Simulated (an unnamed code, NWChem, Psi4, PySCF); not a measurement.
Timings for C2H3F: PBE, CCSD(T) and more

C2H3F has 6 atoms, and is taken here with a charge of +1 and with spin multiplicity 2. A run at the CCSD(T)/def2-TZVP level (111 basis functions) took 79 s in the unnamed code, on 1 thread of an Intel Xeon Platinum 8259CL (Cascade Lake).

Neighbour distances: C–F 1.34 Å, C–C 1.32 Å, C–H 1.08 Å. Single points, run with the unnamed code. Settings: def2-TZVP (111 functions); unrestricted. Hardware for each run: 1 thread of an Intel Xeon Platinum 8259CL (Cascade Lake).

Method   Energy (hartree)  Correlation energy (hartree)  Wall time  Notes
PBE      −177.31782        –                             9.9 s
SVWN5    −176.14106        –                             6.0 s
r²SCAN   −177.42932        –                             14 s
HF       −176.62451        –                             5.4 s
B3LYP    −177.52165        –                             11 s
PBE0     −177.32433        –                             13 s
ωB97M-V  −177.45243        –                             53 s
B2PLYP   −177.38888        –                             17 s       3 frozen orbitals
MP2      −177.13637        −0.51186                      7.5 s      3 frozen orbitals
RPA@PBE  −177.43481        −0.85079                      13 s       3 frozen orbitals
CCSD(T)  −177.18132        −0.55681                      79 s       3 frozen orbitals

No ratio to PBE is drawn for the higher levels, because of different settings or searches for a lower state. MP2 gives 92 % of the correlation energy of CCSD(T).

The geometry is the same as above. Single points, run with Psi4 1.11. Settings: def2-TZVP (111 functions); unrestricted.

Method  Energy (hartree)  Correlation energy (hartree)  Notes
PBE     −177.31782        –
r²SCAN  −177.42933        –                             also forces
HF      −176.62451        –                             also forces
M06-2X  −177.44007        –                             also forces
B2PLYP  −177.38887        –                             3 frozen orbitals; density fitting for correlation
MP2     −177.13637        −0.51186                      3 frozen orbitals

On like hardware and at like settings, M06-2X took about as long as r²SCAN. No ratio to r²SCAN is drawn for B2PLYP or MP2, since the runs differ in hardware or settings.

The geometry is the same as above. Single points, computed with NWChem 7.3.0. Settings: def2-TZVP (111 functions); unrestricted.

Method  Energy (hartree)  Correlation energy (hartree)  Notes
PBE     −177.31782        –
r²SCAN  −177.42931        –
HF      −176.62451        –
PBE0    −177.32433        –
B2PLYP  −177.38888        –                             3 frozen orbitals
MP2     −177.13637        −0.51186                      3 frozen orbitals

The geometry is the same as above. Single points, computed with PySCF 2.14.0. Settings: def2-TZVP (111 functions); unrestricted.

Method  Energy (hartree)  Notes
PBE     −177.31782
r²SCAN  −177.42932
PBE0    −177.32433
B2PLYP  −177.38888        3 frozen orbitals

The CCSD(T) run was launched with:
    dft run input.yaml --threads 1 --pin off --max-ram 3480MiB --events-out events.jsonl --progress --plain --runs-dir runs

Times are wall-clock times, each measured once on a shared host, where other jobs can slow it. The times of the unnamed code are those of a development build of December 2026. Unless noted, its times include a search for a lower state from other starts. The results hold for the settings shown, and need not be converged.
